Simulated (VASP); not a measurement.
# Al2BiBr at 2 levels of theory: results, times and hardware

The system is a crystal of composition Al2BiBr. A run at the r²SCAN level (4 atoms, 12×12×8 k mesh) finished in 11 min in VASP, with 1 MPI rank on an Intel Xeon.

Cell: 4 atoms, space group P4/mmm, edges of 4.279, 4.279 and 5.978 Å, angles of 90°, 27.36 Å³ per atom. Single points with forces and stress, computed with VASP 6.6.1. Settings: a 12×12×8 k mesh; no spin polarisation. Each run used 1 MPI rank on an Intel Xeon.

| Method | Basis | Gap (eV) | Pressure (GPa) | Wall time | Notes |
| --- | --- | --- | --- | --- | --- |
| PBE | PAW (Al, Bi_d, Br), 500 eV | none | 0.0 | 2.1 min |  |
| r²SCAN | PAW (Al, Bi_d, Br), 550 eV | none | −0.7 | 11 min | also fields on a grid |

No cost ratio is given, since the runs differ in settings. The time of r²SCAN includes a first step with PBE, which took 2.9 min.

Each step of the r²SCAN run was launched with `mpirun -np 1 vasp_std > vasp.out`.

Times are wall-clock times, each measured once on a host shared with other jobs, which makes it rough. The results hold for the settings shown, and need not be converged.
